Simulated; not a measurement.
Timings for SnN2H3Cl: r²SCAN, CCSD(T) and more

SnN2H3Cl (SMILES N[NH][Sn][Cl]) has 7 atoms, and is taken here as neutral and with spin multiplicity 1. A run at the CCSD(T)/def2-SVP level (87 basis functions) finished in 25 s, on 1 thread of an AMD EPYC (Zen 3).

Neighbour distances: Sn–Cl 2.43 Å, Sn–N 2.05 Å, N–N 1.40 Å, N–H 1.02 to 1.03 Å. Single points, computed with an electronic-structure code. Settings: core potential. Each one ran with 1 thread of an AMD EPYC (Zen 3).

Method   Basis                       Energy (hartree)  Correlation energy (hartree)  HOMO–LUMO gap (eV)  Dipole (D)  Wall time  Notes
PBE0     def2-TZVPD (203 functions)  −785.63650        –                             3.91                3.04        29 s       also forces
MP2      def2-TZVPP (196 functions)  −784.50737        −0.92827                      –                   –           19 s       11 frozen orbitals
CCSD(T)  def2-SVP (87 functions)     −783.90383        −0.62561                      –                   –           25 s       11 frozen orbitals

No ratio to PBE0/def2-TZVPD is drawn for MP2/def2-TZVPP or CCSD(T)/def2-SVP, since the runs differ in settings.

Another geometry was used too. Neighbour distances: Sn–Cl 2.36 Å, Sn–N 2.06 Å, N–N 1.44 Å, N–H 1.02 Å. Single point, run with an electronic-structure code. Settings: def2-SVP (87 functions); no search from other starts; core potential. r²SCAN-D4 took 4.5 s on 1 thread of an AMD EPYC (Zen 3). Result: energy −785.59246 hartree, HOMO–LUMO gap 2.51 eV.

The CCSD(T)/def2-SVP run was launched with:
    dft run input.yaml --threads 1 --pin off --max-ram 2610MiB --events-out events.jsonl --progress --plain --runs-dir runs

Times are wall-clock times, each measured once on a host shared with other jobs, which makes it rough. The times of the program are those of a development build of December 2026. Unless noted, its times include a search for a lower state from other starts. The results hold for the settings shown, and need not be converged.
